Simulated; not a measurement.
# What r²SCAN and MP2 cost for AlSiOF2

AlSiOF2 (SMILES [F][Al]([F])[O+]=[Si]) has 5 atoms, and is taken here with a charge of +1 and with spin multiplicity 1. A run at the MP2/def2-TZVPP level (177 basis functions) needed 11 s, on 1 thread of an AMD EPYC (Zen 3).

Neighbour distances: Al–F 1.63 Å, Si–O 1.57 Å, Al–O 1.78 Å. Single points, run with an electronic-structure code. Each one ran with 1 thread of an AMD EPYC (Zen 3).
- PBE0 (def2-TZVPD, 206 functions; also forces): 25 s; energy −806.40849 hartree, HOMO–LUMO gap 7.53 eV
- MP2 (def2-TZVPP, 177 functions; 13 frozen orbitals): 11 s; energy −805.58959 hartree, correlation energy −0.86967 hartree
- CCSD(T) (def2-SVP, 78 functions; 13 frozen orbitals): 9.0 s; energy −804.86938 hartree, correlation energy −0.69691 hartree

No ratio to PBE0/def2-TZVPD is drawn for MP2/def2-TZVPP or CCSD(T)/def2-SVP, since the runs differ in settings.

Another geometry was used too. Neighbour distances: Al–F 1.62 Å, Si–O 1.53 Å, Al–O 1.76 Å. Single point, run with an electronic-structure code. Settings: def2-SVP (78 functions); no search from other starts. r²SCAN-D4 took 5.1 s on 1 thread of an AMD EPYC (Zen 3). Result: energy −806.20218 hartree, HOMO–LUMO gap 5.43 eV.

The MP2/def2-TZVPP run was launched with `dft run input.yaml --threads 1 --pin off --max-ram 2610MiB --events-out events.jsonl --progress --plain --runs-dir runs`.

Each time is the wall time of a single run on a host shared with other jobs, which makes it rough. The times of the program are those of a development build of December 2026. Unless noted, its times include a search for a lower state from other starts. The results hold for the settings shown, and need not be converged.
